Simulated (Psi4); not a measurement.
# GeH2Br at 3 levels of theory: results, times and hardware

GeH2Br has 4 atoms, and is taken here with a charge of −1 and with spin multiplicity 1. A run at the CCSD/aug-cc-pVDZ level (90 basis functions) took 2.2 min in Psi4, on 1 thread of an AMD EPYC 7571. Every run below took under five minutes.

Neighbour distances: Ge–Br 2.31 Å, Ge–H 1.55 Å. Single points, computed with Psi4 1.11. Settings: aug-cc-pVDZ (90 functions).

| Method | Energy (hartree) | Correlation energy (hartree) | HOMO–LUMO gap (eV) | Wall time | Hardware | Notes |
| --- | --- | --- | --- | --- | --- | --- |
| ωB97M-V | −4652.09079 | – | 5.47 | 79 s | 1 thread, Intel Xeon 6975P-C (Granite Rapids) |  |
| B2PLYP | −4651.51565 | – | – | 23 s | 1 thread, Intel Xeon 6975P-C (Granite Rapids) | 18 frozen orbitals; density fitting for correlation |
| CCSD | −4649.22139 | −0.30148 | – | 2.2 min | 1 thread, AMD EPYC 7571 | 18 frozen orbitals |

No ratio to ωB97M-V is drawn for B2PLYP or CCSD, since the runs differ in hardware or settings.

The CCSD run was launched with `python run.py`.

Each time is the wall time of a single run on a shared host, where other jobs can slow it. Results belong to these settings; their convergence is not shown here.
